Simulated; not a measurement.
# What PBE and CCSD(T) cost for Be8

Be8 has 8 atoms, and is taken here as neutral and with spin multiplicity 3, which need not be its ground state. A run at the CCSD(T)/def2-TZVPP level (152 basis functions) took 1.7 min, on 4 threads of an Intel Xeon 6975P-C (Granite Rapids), building on an earlier run. Every run below took under five minutes.

Neighbour distances: Be–Be 2.02 to 2.26 Å. Single points, run with an electronic-structure code. Settings: unrestricted; no search from other starts; started from an earlier run. Each one ran with 4 threads of an Intel Xeon 6975P-C (Granite Rapids).

| Method | Basis | Energy (hartree) | Correlation energy (hartree) | Wall time | Notes |
| --- | --- | --- | --- | --- | --- |
| PBE | def2-TZVP (152 functions) | −117.55269 | – | 1.5 s |  |
| r²SCAN | def2-TZVP (152 functions) | −117.71805 | – | 6.0 s |  |
| HF | def2-TZVP (152 functions) | −116.82706 | – | 2.5 s |  |
| HSE06 | def2-TZVP (152 functions) | −117.57424 | – | 1.9 s |  |
| PBE0 | def2-TZVP (152 functions) | −117.58545 | – | 3.9 s |  |
| ωB97M-V | def2-TZVP (152 functions) | −117.67577 | – | 14 s |  |
| MP2 | def2-TZVP (152 functions) | −117.41696 | −0.58989 | 5.5 s | no frozen orbitals |
| RPA@PBE | def2-TZVP (152 functions) | −117.92239 | −1.13945 | 2.5 s | no frozen orbitals |
| CCSD(T) | def2-TZVPP (152 functions) | −117.51619 | −0.68912 | 1.7 min | no frozen orbitals |

No ratio to PBE/def2-TZVP is drawn for the higher levels, because of different settings or a start from an earlier run. ⟨S²⟩ of the unrestricted determinant reaches 2.56, against 2.00 for a pure spin state. The T1 diagnostic reaches 0.055, so coupled cluster is less dependable here than usual.

The CCSD(T)/def2-TZVPP run was launched with `dft run in.yaml --threads 4 --pin off --events-out ev --progress --plain --max-ram 3916MiB`.

Times are wall-clock times, each measured once on a shared host, where other jobs can slow it. The program was a development build of December 2026, and later builds may differ in speed. The results hold for the settings shown, and need not be converged.
